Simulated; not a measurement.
# Ge3Te2: results and run times by method

Ge3Te2 has 5 atoms, and is taken here with a charge of −1 and with spin multiplicity 2. A run at the PBE0-D4/def2-TZVPD level (280 basis functions) needed 30 s, on 4 threads of an Arm Neoverse V2. Every run below took under a minute.

Neighbour distances: Ge–Te 2.72 to 2.84 Å, Ge–Ge 2.72 Å. Single points, computed with an electronic-structure code. Settings: def2-TZVPD (280 functions); unrestricted; no search from other starts; core potential. Each one ran with 4 threads of an Arm Neoverse V2.
- PBE-D4 (started from an earlier run): 13 s; energy −6766.35279 hartree
- r²SCAN-D4 (started from an earlier run): 31 s; energy −6767.46015 hartree
- PBE0-D4: 30 s; energy −6766.52812 hartree

No ratio to PBE-D4 is drawn for r²SCAN-D4 or PBE0-D4, because of different settings or a start from an earlier run. The highest filled level lies above zero in at least one run, where the extra charge is then held only by the finite basis.

The PBE0-D4 run was launched with `dft run in.yaml --threads 4 --pin off --events-out ev --progress --plain --max-ram 4787MiB`.

Times are wall-clock times, each measured once on a shared host, where other jobs can slow it. The program was a development build of December 2026, and later builds may differ in speed. Results belong to these settings; their convergence is not shown here.
